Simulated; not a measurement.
# What MP2 and CCSD(T) cost for C4H9BBrN

C4H9BBrN (SMILES CC1CCB(Br)N1) has 16 atoms, and is taken here as neutral and with spin multiplicity 3, which need not be its ground state. A run at the CCSD(T)/def2-SVP level (161 basis functions) needed 5.4 min, on 4 threads of an Arm Neoverse V1. Every run below took under ten minutes.

Neighbour distances include: B–Br 2.11 Å, C–N 1.46 Å, C–C 1.52 to 1.55 Å, B–N 1.53 Å. Single points, computed with an electronic-structure code. Settings: unrestricted. Each one ran with 4 threads of an Arm Neoverse V1.

| Method | Basis | Energy (hartree) | Correlation energy (hartree) | Wall time | Notes |
| --- | --- | --- | --- | --- | --- |
| MP2 | def2-TZVPP (360 functions) | −2809.53345 | −1.22741 | 34 s | 15 frozen orbitals |
| CCSD(T) | def2-SVP (161 functions) | −2808.84945 | −1.11552 | 5.4 min | 15 frozen orbitals |

No ratio is drawn from the two times, since the runs differ in settings.

The CCSD(T)/def2-SVP run was launched with `dft run input.yaml --threads 4 --pin off --max-ram 7830MiB --events-out events.jsonl --progress --plain --runs-dir runs`.

Times are wall-clock times, each measured once on a host shared with other jobs, which makes it rough. The program was a development build of December 2026, and later builds may differ in speed. Unless noted, its times include a search for a lower state from other starts. Results belong to these settings; their convergence is not shown here.
